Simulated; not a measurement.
# How long does HSE06 take for W17GaSe36?

The system is a supercell of composition W17GaSe36 with a charge of −1 per cell. A run at the HSE06 level (54 atoms, 1×1×1 shifted k mesh) finished in 49 s, on one NVIDIA H100 GPU and 2 threads of an AMD EPYC 7R13 (Zen 3), building on an earlier run.

Cell: 54 atoms, edges of 9.750, 9.750 and 12.826 Å, angles of 90°, 90° and 120°, 19.55 Å³ per atom. Single points with forces, run with an electronic-structure code. Settings: a 1×1×1 shifted k mesh; no spin polarisation. Each run used one NVIDIA H100 GPU and 2 threads of an AMD EPYC 7R13 (Zen 3).
- PBE (plane waves to 550 eV with PAW (an earlier set)): 4.5 s; gap 0.26 eV, largest force 0.022 eV/Å
- r²SCAN (plane waves to 500 eV with PAW (an earlier set)): 11 s; gap 0.32 eV, largest force 0.455 eV/Å
- HSE06 (plane waves to 420 eV with PAW (an earlier set); started from an earlier run; also populations and analysis of states): 49 s; largest force 0.659 eV/Å

No ratio to PBE is drawn for r²SCAN or HSE06, since the runs differ in settings. At one k point in this cell, the results of HSE06 may be off.

Each time is the wall time of a single run on a shared host, where other jobs can slow it. Other jobs may have used the GPU too. The program was a development build of December 2026, and later builds may differ in speed. Gaps lie between the cell's highest filled and lowest empty level on the k mesh. The 1×1×1 mesh is coarse, and a denser one would cost more. Results belong to these settings; their convergence is not shown here.
